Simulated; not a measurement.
What PBE and CCSD(T) cost for Mg3S2

Mg3S2 has 5 atoms, and is taken here with a charge of +1 and with spin multiplicity 2. A run at the CCSD(T)/def2-SVP level (90 basis functions) finished in 17 s, on 4 threads of an Arm Neoverse V1, building on an earlier run. Every run below took under a minute.

Neighbour distances: Mg–S 2.30 to 2.44 Å, Mg–Mg 2.80 Å. Single points, run with an electronic-structure code. Settings: unrestricted; no search from other starts. Hardware for each run: 4 threads of an Arm Neoverse V1.

Method     Basis                      Energy (hartree)  Correlation energy (hartree)  Wall time  Notes
PBE-D4     def2-TZVP (170 functions)  −1395.78977       –                             14 s       started from an earlier run; also forces
r²SCAN-D4  def2-TZVP (170 functions)  −1396.36522       –                             26 s       started from an earlier run
HF         STO-3G (45 functions)      −1377.61820       –                             0.55 s
HSE06-D4   def2-TZVP (170 functions)  −1395.87653       –                             11 s       started from an earlier run
PBE0-D4    def2-TZVP (170 functions)  −1395.90669       –                             13 s       started from an earlier run
ωB97X-V    def2-TZVP (170 functions)  −1396.25554       –                             38 s       started from an earlier run
MP2        def2-TZVP (170 functions)  −1394.67654       −0.85023                      6.0 s      13 frozen orbitals; started from an earlier run
CCSD(T)    def2-SVP (90 functions)    −1393.69531       −0.35075                      17 s       13 frozen orbitals; started from an earlier run

No ratio to PBE-D4/def2-TZVP is drawn for the higher levels, since the runs differ in settings. ⟨S²⟩ of the unrestricted determinant reaches 1.77, against 0.75 for a pure spin state. The T1 diagnostic reaches 0.048, so coupled cluster is less dependable here than usual.

The CCSD(T)/def2-SVP run was launched with:
    dft run in.yaml --threads 4 --pin off --events-out ev --progress --plain --max-ram 4787MiB

Times are wall-clock times, each measured once on a shared host, where other jobs can slow it. The program was a development build of December 2026, and later builds may differ in speed. The results hold for the settings shown, and need not be converged.
